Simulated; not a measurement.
# CHOSn at 2 levels of theory: results, times and hardware

CHOSn (SMILES O[C]#[Sn]) has 4 atoms, and is taken here as neutral and with spin multiplicity 2. A run at the r²SCAN-D4/def2-SVP level (59 basis functions) took 1.6 s, on 1 thread of an Intel Xeon 6975P-C (Granite Rapids).

Neighbour distances: Sn–C 1.97 Å, C–O 1.31 Å, O–H 0.97 Å. Single points, computed with an electronic-structure code. Settings: unrestricted. Hardware for each run: 1 thread of an Intel Xeon 6975P-C (Granite Rapids).
- r²SCAN-D4 (def2-SVP, 59 functions; no search from other starts; core potential): 1.6 s; energy −328.05286 hartree
- HF (STO-3G, 38 functions): 2.1 s; energy −6074.98447 hartree

No ratio is drawn from the two times, since the runs differ in settings. ⟨S²⟩ of the unrestricted determinant reaches 1.48, against 0.75 for a pure spin state.

The r²SCAN-D4/def2-SVP run was launched with `dft run input.yaml --threads 1 --pin off --max-ram 2610MiB --events-out events.jsonl --progress --plain --runs-dir runs`.

Times are wall-clock times, each measured once on a host shared with other jobs, which makes it rough. The program was a development build of December 2026, and later builds may differ in speed. Unless noted, its times include a search for a lower state from other starts. The results hold for the settings shown, and need not be converged.
